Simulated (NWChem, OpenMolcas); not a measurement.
Timings for InN2H4: PBE, CCSD(T) and more

InN2H4 (SMILES [NH2][In][NH2]) has 7 atoms, and is taken here as neutral and with spin multiplicity 2. A run at the CCSD(T)/LANL2DZ level (34 basis functions) took 4.2 s in OpenMolcas, on 1 thread of an Arm Neoverse V2.

Neighbour distances: In–N 2.18 Å, N–H 1.02 Å. Single points, computed with OpenMolcas 26.06. Each run used 1 thread of an Arm Neoverse V2.

Method   Basis                    Energy (hartree)  Dipole (D)  Wall time  Notes
PBE      STO-3G (41 functions)    −5794.51148       0.64        15 s       unrestricted; also forces
r²SCAN   3-21G (57 functions)     −5828.31697       0.14        28 s       unrestricted; also forces
HF       def2-SVP (74 functions)  −300.31852        2.01        7.2 s      unrestricted; core potential; also forces
PBE0     def2-SVP (74 functions)  −301.79912        0.92        34 s       unrestricted; core potential; also forces
CCSD(T)  LANL2DZ (34 functions)   −113.25911        –           4.2 s      2 frozen orbitals; restricted open-shell; core potential

With matching settings and hardware, PBE0/def2-SVP took about 4.7 times as long as HF/def2-SVP. No ratio to HF/def2-SVP is drawn for CCSD(T)/LANL2DZ, since the runs differ in settings.

The geometry is the same as above. Single points, computed with NWChem 7.3.0. Settings: STO-3G (41 functions); unrestricted. Hardware for each run: 1 thread of an AMD EPYC 9R45 (Zen 5).

Method  Energy (hartree)  Dipole (D)  Notes
PBE     −5794.51147       0.64        also forces
B2PLYP  −5794.60058       –           20 frozen orbitals

The CCSD(T)/LANL2DZ run was launched with:
    pymolcas test.inp > test.log

Times are wall-clock times, each measured once on a shared host, where other jobs can slow it. Results belong to these settings; their convergence is not shown here.
